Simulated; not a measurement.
# The cost of calculations on Cu2BO2

Cu2BO2 has 5 atoms, and is taken here as neutral and with spin multiplicity 2. A run at the B2PLYP/def2-TZVPPD level finished in 2.0 min, on 4 threads of an Arm Neoverse N1.

Neighbour distances: Cu–Cu 2.32 Å, Cu–O 1.88 Å, B–O 1.24 to 1.27 Å. Single points, run with an electronic-structure code. Settings: def2-TZVPPD; unrestricted. Each run used 4 threads of an Arm Neoverse N1.
- PBE-D4: 1.9 min; energy −3455.85039 hartree
- r²SCAN-D4: 4.0 min; energy −3456.39904 hartree
- B3LYP-D4: 3.7 min; energy −3456.62508 hartree
- PBE0-D4: 1.8 min; energy −3455.82808 hartree
- ωB97M-V: 2.9 min; energy −3456.28768 hartree
- B2PLYP (21 frozen orbitals): 2.0 min; energy −3455.84720 hartree

No ratio to PBE-D4 is drawn for the higher levels, because of searches for a lower state.

The B2PLYP run was launched with `dft run input.yaml --threads 4 --pin off --max-ram 10240MiB --backend cpu --events-out ev --progress --plain --runs-dir out`.

Times are wall-clock times, each measured once on a host shared with other jobs, which makes it rough. The times of the program are those of a development build of December 2026. Unless noted, its times include a search for a lower state from other starts. Results belong to these settings; their convergence is not shown here.
